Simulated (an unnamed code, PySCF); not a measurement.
Timings for C3H8BNS: r²SCAN, CCSD(T) and more

C3H8BNS (SMILES C=C(BN)SC) has 14 atoms, and is taken here as neutral and with spin multiplicity 1. A run at the CCSD(T)/def2-SVP level (128 basis functions) finished in 22 s in the unnamed code, on 2 threads of an Intel Xeon at 2.7 GHz.

Neighbour distances include: C–S 1.80 to 1.83 Å, C–C 1.34 Å, B–N 1.39 Å, B–C 1.57 Å. Single points, computed with the unnamed code. Each run used 2 threads of an Intel Xeon at 2.7 GHz.

Method   Basis                       Energy (hartree)  Correlation energy (hartree)  Wall time  Notes
MP2      def2-TZVPP (309 functions)  −596.03013        −0.99021                      13 s       10 frozen orbitals
CCSD(T)  def2-SVP (128 functions)    −595.57182        −0.89290                      22 s       10 frozen orbitals

No ratio is drawn from the two times, since the runs differ in settings.

Another geometry was used too. Neighbour distances include: C–S 1.78 to 1.82 Å, C–C 1.33 Å, B–N 1.38 Å, B–C 1.57 Å. NMR calculation with field gradients, run with PySCF 2.14.0 (with in-house routines). Settings: pcSseg-1 (149 functions); density fitting; PBE0. Result: mean C shielding 85.9 ppm, mean H shielding 27.74 ppm, HOMO–LUMO gap 5.54 eV.

Another geometry was used too. Neighbour distances include: C–S 1.80 to 1.82 Å, C–C 1.33 Å, B–N 1.38 Å, B–C 1.57 Å. Single point, computed with the unnamed code. Settings: def2-SVP (128 functions); no search from other starts. r²SCAN-D4 took 3.6 s on 2 threads of an Intel Xeon at 2.7 GHz. Result: energy −596.52855 hartree.

The CCSD(T)/def2-SVP run was launched with:
    dft run input.yaml --threads 2 --pin off --max-ram 4350MiB --events-out events.jsonl --progress --plain --runs-dir runs

Times are wall-clock times, each measured once on a host shared with other jobs, which makes it rough. The times of the unnamed code are those of a development build of December 2026. Unless noted, its times include a search for a lower state from other starts. Results belong to these settings; their convergence is not shown here.
